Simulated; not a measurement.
What PBE and r²SCAN cost for AuGa

The system is a crystal of composition AuGa. A relaxation of cell and atoms at the r²SCAN level (2 atoms, 18×18×14 k mesh) took 5.5 min, on 1 thread of an Arm Neoverse V2. Every run below took under ten minutes.

Starting cell: 2 atoms, space group P4/mmm, edges of 2.992, 2.992 and 3.922 Å, angles of 90°, 17.56 Å³ per atom. Relaxations of cell and atoms, computed with an electronic-structure code. Settings: an 18×18×14 k mesh; no spin polarisation.

Method  Basis        Relaxed volume (Å³/atom)  Gap (eV)  Wall time  Hardware
PBE     PAW, 420 eV  18.14                     none      2.9 min    1 thread, Intel Xeon at 2.7 GHz
r²SCAN  PAW, 500 eV  17.34                     none      5.5 min    1 thread, Arm Neoverse V2

No cost ratio is given, since the runs differ in hardware and settings.

The r²SCAN run was launched with:
    dft run input.yaml --threads 1 --pin off --max-ram 3072MiB --backend cpu --events-out ev --progress --plain --runs-dir out

Each time is the wall time of a single run on a host shared with other jobs, which makes it rough. The program was a development build of December 2026, and later builds may differ in speed. The results hold for the settings shown, and need not be converged.
